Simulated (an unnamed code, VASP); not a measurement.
# KSnBr5: results and run times by method

The system is a crystal of composition KSnBr5. A relaxation of cell and atoms at the r²SCAN+rVV10 level (7 atoms, 6×6×6 k mesh) needed 4.8 min in the unnamed code, on 4 threads of an Intel Xeon Platinum 8488C (Sapphire Rapids).

Starting cell: 7 atoms, space group Immm, edges of 8.870 Å, angles of 145.6°, 113.2° and 77.4°, 50.73 Å³ per atom. Relaxation of cell and atoms, run with the unnamed code. Settings: plane waves to 500 eV with PAW; a 6×6×6 k mesh; no spin polarisation. r²SCAN+rVV10 took 4.8 min on 4 threads of an Intel Xeon Platinum 8488C (Sapphire Rapids). Result: relaxed volume 42.96 Å³/atom, no gap.

The cell is the same as at the start above. Single point with forces and stress, computed with VASP 6.6.1. Settings: plane waves to 500 eV with PAW (Br, K_sv, Sn_d); a 6×6×6 k mesh; no spin polarisation; PBEsol. Result: no gap, pressure 0.0 GPa.

The r²SCAN+rVV10 run was launched with `dft run input.yaml --threads 4 --pin off --max-ram 4608MiB --backend cpu --events-out ev --progress --plain --runs-dir out`.

Times are wall-clock times, each measured once on a host shared with other jobs, which makes it rough. The times of the unnamed code are those of a development build of December 2026. The results hold for the settings shown, and need not be converged.
